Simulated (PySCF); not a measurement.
# PmH2O at 2 levels of theory: results, times and hardware

PmH2O has 4 atoms, and is taken here with a charge of +3 and with spin multiplicity 1. A run at the TPSSh level (57 basis functions) needed 2.0 s in PySCF, on 2 threads of an Arm Neoverse V1, building on an earlier run. Every run below took under ten seconds.

Neighbour distances: Pm–O 2.25 Å, O–H 1.00 Å. Single points with forces, computed with PySCF 2.14.0. Settings: Pm lcecp-1-SVP with ECP50, O def2-SVP, H def2-SVP (57 functions); density fitting; 4 f electrons in the core, outside the multiplicity; started from an earlier run. Hardware for each run: 2 threads of an Arm Neoverse V1.
- M06-L: 2.2 s; energy −109.17237 hartree, HOMO–LUMO gap 5.51 eV
- TPSSh: 2.0 s; energy −109.16665 hartree, HOMO–LUMO gap 6.02 eV

No cost ratio is given, because of a start from an earlier run.

The TPSSh run was launched with `OMP_NUM_THREADS=2 python run.py`.

Each time is the wall time of a single run on a host shared with other jobs, which makes it rough. Results belong to these settings; their convergence is not shown here.
